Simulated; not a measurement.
SiP2NH7 at 2 levels of theory: results, times and hardware

SiP2NH7 (SMILES [SiH3][N-][PH2+]P) has 11 atoms, and is taken here as neutral and with spin multiplicity 1. A run at the r²SCAN-D4/def2-SVP level (103 basis functions) needed 2.1 s, on 2 threads of an Arm Neoverse V1. Every run below took under ten seconds.

Neighbour distances include: P–P 2.15 Å, P–N 1.55 Å, Si–N 1.73 Å, P–H 1.39 to 1.41 Å. Single points, run with an electronic-structure code. Each run used 2 threads of an Arm Neoverse V1.

Method     Basis                     Energy (hartree)  Wall time  Notes
r²SCAN-D4  def2-SVP (103 functions)  −1030.67135       2.1 s      no search from other starts
HF         STO-3G (39 functions)     −1017.11498       0.23 s

No ratio is drawn from the two times, since the runs differ in settings.

The r²SCAN-D4/def2-SVP run was launched with:
    dft run input.yaml --threads 2 --pin off --max-ram 4350MiB --events-out events.jsonl --progress --plain --runs-dir runs

Each time is the wall time of a single run on a shared host, where other jobs can slow it. The program was a development build of December 2026, and later builds may differ in speed. Unless noted, its times include a search for a lower state from other starts. The results hold for the settings shown, and need not be converged.
